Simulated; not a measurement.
# How long does CCSD(T) take for C4H13BN2O?

C4H13BN2O has 21 atoms, and is taken here as neutral and with spin multiplicity 1. A run at the CCSD(T)/def2-TZVPP level took 29 s, on one NVIDIA H100 GPU and 4 threads of an AMD EPYC 7R13 (Zen 3). Every run below took under a minute.

Neighbour distances include: B–O 1.38 Å, C–N 1.44 Å, B–N 1.43 to 1.44 Å, O–H 0.96 Å. Single points, run with an electronic-structure code. Settings: def2-TZVPP. Each one ran with one NVIDIA H100 GPU and 4 threads of an AMD EPYC 7R13 (Zen 3).

| Method | Energy (hartree) | Dipole (D) | Wall time | Notes |
| --- | --- | --- | --- | --- |
| PBE-D4 | −369.61393 | 1.38 | 4.1 s | also forces |
| r²SCAN-D4 | −369.86831 | 1.42 | 6.1 s | also forces |
| B3LYP-D4 | −370.12331 | 1.46 | 5.8 s | also forces |
| PBE0-D4 | −369.65490 | 1.46 | 5.7 s | also forces |
| ωB97M-V | −369.91217 | 1.47 | 6.6 s | also forces |
| PBE-QIDH | −369.59322 | – | 6.1 s |  |
| MP2 | −369.20003 | – | 6.3 s |  |
| CCSD(T) | −369.32351 | – | 29 s |  |

No ratio to PBE-D4 is drawn for the higher levels, because of different settings or a GPU on a shared host.

Times are wall-clock times, each measured once on a host shared with other jobs, which makes it rough. Other jobs may have used the GPU too. The program was a development build of December 2026, and later builds may differ in speed. Unless noted, its times include a search for a lower state from other starts. The results hold for the settings shown, and need not be converged.
